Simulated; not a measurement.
# What PBEsol and r²SCAN cost for GaS

The system is a crystal of composition GaS. A relaxation of cell and atoms at the r²SCAN level (2 atoms, 14×14×14 k mesh) took 23 s, on 1 thread of an Arm Neoverse V1. Every run below took under a minute.

Starting cell: 2 atoms, space group Fm-3m, edges of 3.697 Å, angles of 60°, 17.86 Å³ per atom. Relaxation of cell and atoms, run with an electronic-structure code. Settings: plane waves to 500 eV with PAW; a 14×14×14 k mesh; no spin polarisation. r²SCAN took 23 s on 1 thread of an Arm Neoverse V1. Result: relaxed volume 17.78 Å³/atom, no gap.

Starting cell: 2 atoms, space group Fm-3m, edges of 3.239 Å, angles of 60°, 12.02 Å³ per atom. Relaxation of cell and atoms, computed with an electronic-structure code. Settings: plane waves to 420 eV with PAW; an 8×8×8 k mesh; no spin polarisation. PBEsol took 6.2 s on 1 thread of an Arm Neoverse V2. Result: relaxed volume 17.42 Å³/atom, no gap.

The r²SCAN run was launched with `dft run input.yaml --threads 1 --pin off --max-ram 2560MiB --backend cpu --events-out ev --progress --plain --runs-dir out`.

Each time is the wall time of a single run on a shared host, where other jobs can slow it. The program was a development build of December 2026, and later builds may differ in speed. The results hold for the settings shown, and need not be converged.
